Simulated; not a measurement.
# CH3ClO2SW: results and run times by method

CH3ClO2SW (SMILES C[O][W](=[O])(=[S])[Cl]) has 9 atoms, and is taken here as neutral and with spin multiplicity 3, which need not be its ground state. A run at the CCSD(T)/def2-SVP level (125 basis functions) finished in 4.2 min, on 2 threads of an Arm Neoverse V2. Every run below took under five minutes.

Neighbour distances include: W–Cl 2.32 Å, W–S 2.34 Å, W–O 1.69 to 1.85 Å, C–O 1.40 Å. Single points, computed with an electronic-structure code. Settings: unrestricted; core potential. Hardware for each run: 2 threads of an Arm Neoverse V2.

| Method | Basis | Energy (hartree) | Correlation energy (hartree) | Wall time | Notes |
| --- | --- | --- | --- | --- | --- |
| MP2 | def2-TZVPP (275 functions) | −1114.44817 | −1.45319 | 59 s | 13 frozen orbitals |
| CCSD(T) | def2-SVP (125 functions) | −1113.57819 | −1.14341 | 4.2 min | 13 frozen orbitals |

No cost ratio is given, since the runs differ in settings.

Another geometry was used too. Neighbour distances include: W–Cl 2.28 Å, W–S 2.13 Å, W–O 1.70 to 1.84 Å, C–O 1.40 Å. Single point, run with an electronic-structure code. Settings: def2-SVPD (179 functions); unrestricted; core potential. PBE0 took 69 s on 2 threads of an Arm Neoverse V2. Result: energy −1115.02248 hartree.

The CCSD(T)/def2-SVP run was launched with `dft run input.yaml --threads 2 --pin off --max-ram 5220MiB --events-out events.jsonl --progress --plain --runs-dir runs`.

Each time is the wall time of a single run on a shared host, where other jobs can slow it. The program was a development build of December 2026, and later builds may differ in speed. Unless noted, its times include a search for a lower state from other starts. The results hold for the settings shown, and need not be converged.
